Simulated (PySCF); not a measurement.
# The cost of calculations on CBF4

CBF4 (SMILES F[B]C(F)(F)F) has 6 atoms, and is taken here as neutral and with spin multiplicity 2. A run at the B3LYP-D3(BJ)/def2-TZVP level (186 basis functions) took 12 s in PySCF, on 1 thread of an Arm Neoverse V2.

Neighbour distances: C–F 1.33 to 1.34 Å, B–F 1.29 Å, B–C 1.62 Å. Single points, run with PySCF 2.14.0 (with in-house routines). Settings: def2-TZVP (186 functions); unrestricted; density fitting. Each run used 1 thread of an Arm Neoverse V2.
- r²SCAN-D3(BJ): 24 s; energy −462.31203 hartree, dipole 0.97 D
- B3LYP-D3(BJ): 12 s; energy −462.51185 hartree, dipole 1.04 D
- M06-2X: 27 s; energy −462.35141 hartree, dipole 1.18 D
- PBE0-D3(BJ): 11 s; energy −462.05245 hartree, dipole 1.02 D

With matching settings and hardware, M06-2X took about 1.1 times as long as r²SCAN-D3(BJ). No ratio to r²SCAN-D3(BJ) is drawn for B3LYP-D3(BJ) or PBE0-D3(BJ), since the runs differ in settings.

Times are wall-clock times, each measured once on a host shared with other jobs, which makes it rough. The results hold for the settings shown, and need not be converged.
